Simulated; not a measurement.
# ZnCl3: results and run times by method

ZnCl3 has 4 atoms, and is taken here with a charge of −1 and with spin multiplicity 5, which need not be its ground state. A run at the RPA@PBE/def2-TZVPD level (189 basis functions) took 13 s, on 4 threads of an Intel Xeon at 2.5 GHz, building on an earlier run. Every run below took under a minute.

Neighbour distances: Zn–Cl 2.77 Å. Single points, computed with an electronic-structure code. Settings: unrestricted; no search from other starts. Each one ran with 4 threads of an Intel Xeon at 2.5 GHz.

| Method | Basis | Energy (hartree) | Correlation energy (hartree) | Wall time | Notes |
| --- | --- | --- | --- | --- | --- |
| PBE-D4 | def2-TZVPD (189 functions) | −3159.10977 | – | 13 s | started from an earlier run |
| revPBE-D4 | def2-TZVPD (189 functions) | −3159.57573 | – | 13 s | started from an earlier run |
| r²SCAN-D4 | def2-TZVPD (189 functions) | −3159.82338 | – | 23 s | started from an earlier run |
| HF | STO-3G (45 functions) | −3121.22895 | – | 8.5 s |  |
| CAM-B3LYP-D4 | def2-TZVPD (189 functions) | −3160.05733 | – | 35 s | started from an earlier run |
| HSE06-D4 | def2-TZVPD (189 functions) | −3159.19222 | – | 32 s | started from an earlier run |
| PBE0-D4 | def2-TZVPD (189 functions) | −3159.21446 | – | 27 s | started from an earlier run |
| B2PLYP | def2-TZVPD (189 functions) | −3159.19828 | – | 27 s | 24 frozen orbitals; started from an earlier run |
| RPA@PBE | def2-TZVPD (189 functions) | −3157.63994 | −1.52271 | 13 s | 24 frozen orbitals; started from an earlier run |

No ratio to PBE-D4/def2-TZVPD is drawn for the higher levels, because of a start from an earlier run. The highest filled level lies above zero in at least one run, where the extra charge is then held only by the finite basis.

The RPA@PBE/def2-TZVPD run was launched with `dft run in.yaml --threads 4 --pin off --events-out ev --progress --plain --max-ram 3916MiB`.

Each time is the wall time of a single run on a host shared with other jobs, which makes it rough. The times of the program are those of a development build of December 2026. Results belong to these settings; their convergence is not shown here.
